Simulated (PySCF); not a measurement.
# C3H12Si3: results and run times by method

C3H12Si3 (SMILES C=C[SiH2]C([SiH3])[SiH3]) has 18 atoms, and is taken here as neutral and with spin multiplicity 1. An NMR calculation at the PBE0/IGLO-II level (243 basis functions) took 56 s in PySCF, on 1 thread of an Arm Neoverse V1.

Neighbour distances: Si–C 1.88 to 1.91 Å, C–C 1.32 Å, Si–H 1.46 to 1.47 Å, C–H 1.08 to 1.09 Å. NMR calculations, run with PySCF 2.14.0 (with in-house routines). Settings: density fitting. Each one ran with 1 thread of an Arm Neoverse V1.
- KT2 (pcSseg-1, 183 functions): 36 s; mean C shielding 102.3 ppm, mean H shielding 27.31 ppm, HOMO–LUMO gap 5.32 eV
- PBE0 (IGLO-II, 243 functions; also field gradients and fields on a grid): 56 s; mean C shielding 99.5 ppm, mean H shielding 27.52 ppm, HOMO–LUMO gap 7.42 eV

No cost ratio is given, since the runs differ in settings.

Times are wall-clock times, each measured once on a host shared with other jobs, which makes it rough. The results hold for the settings shown, and need not be converged.
